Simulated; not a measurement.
# How long does HSE06 take for Ga15As16H?

The system is a supercell of composition Ga15As16H with a charge of −2 per cell. A run at the HSE06 level (32 atoms, 1×1×1 shifted k mesh) took 51 s, on 8 threads of an Intel Xeon 6975P-C (Granite Rapids), building on an earlier run. Every run below took under a minute.

Cell: 32 atoms, edges of 9.812 Å, angles of 109.5°, 22.72 Å³ per atom. Single points with forces, run with an electronic-structure code. Settings: a 1×1×1 shifted k mesh; no spin polarisation. Hardware for each run: 8 threads of an Intel Xeon 6975P-C (Granite Rapids).

| Method | Basis | Gap (eV) | Largest force (eV/Å) | Wall time | Notes |
| --- | --- | --- | --- | --- | --- |
| PBE | PAW (an earlier set), 550 eV | 1.48 | 0.003 | 5.3 s |  |
| r²SCAN | PAW (an earlier set), 500 eV | 1.82 | 0.377 | 5.7 s |  |
| HSE06 | PAW (an earlier set), 420 eV | – | 0.294 | 51 s | started from an earlier run; also populations and analysis of states |

No ratio to PBE is drawn for r²SCAN or HSE06, since the runs differ in settings. At one k point in this cell, the results of HSE06 may be off.

The HSE06 run was launched with `dft run input.yaml --threads 8 --pin off --max-ram 18841MiB --backend cpu --events-out ev --progress --plain --runs-dir out`.

Each time is the wall time of a single run on a host shared with other jobs, which makes it rough. The times of the program are those of a development build of December 2026. Gaps lie between the cell's highest filled and lowest empty level on the k mesh. The 1×1×1 mesh is coarse, and a denser one would cost more. The results hold for the settings shown, and need not be converged.
